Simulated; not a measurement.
The cost of calculations on BeF2

The system is a crystal of composition BeF2. A relaxation of cell and atoms at the r²SCAN level (12 atoms, 4×6×4 k mesh) finished in 9.4 min, on 2 threads of an Arm Neoverse N1. Every run below took under ten minutes.

Starting cell: 12 atoms, space group Pnma, edges of 4.863, 2.922 and 5.719 Å, angles of 90°, 6.77 Å³ per atom. Relaxation of cell and atoms, computed with an electronic-structure code. Settings: plane waves to 500 eV with PAW; a 4×6×4 k mesh; no spin polarisation. r²SCAN took 9.4 min on 2 threads of an Arm Neoverse N1. Result: relaxed volume 10.32 Å³/atom, gap 8.84 eV.

Starting cell: 12 atoms, space group Pnma, edges of 4.755, 2.854 and 5.608 Å, angles of 90°, 6.34 Å³ per atom. Relaxation of cell and atoms, run with an electronic-structure code. Settings: plane waves to 420 eV with PAW; a 4×8×4 k mesh; no spin polarisation. LDA took 2.0 min on 2 threads of a virtual AMD Turin (Zen 5). Result: relaxed volume 8.12 Å³/atom, gap 9.48 eV.

The r²SCAN run was launched with:
    dft run input.yaml --threads 2 --pin off --max-ram 5120MiB --backend cpu --events-out ev --progress --plain --runs-dir out

Each time is the wall time of a single run on a host shared with other jobs, which makes it rough. The times of the program are those of a development build of December 2026. Gaps are read on the k mesh, which can miss the band edges. The results hold for the settings shown, and need not be converged.
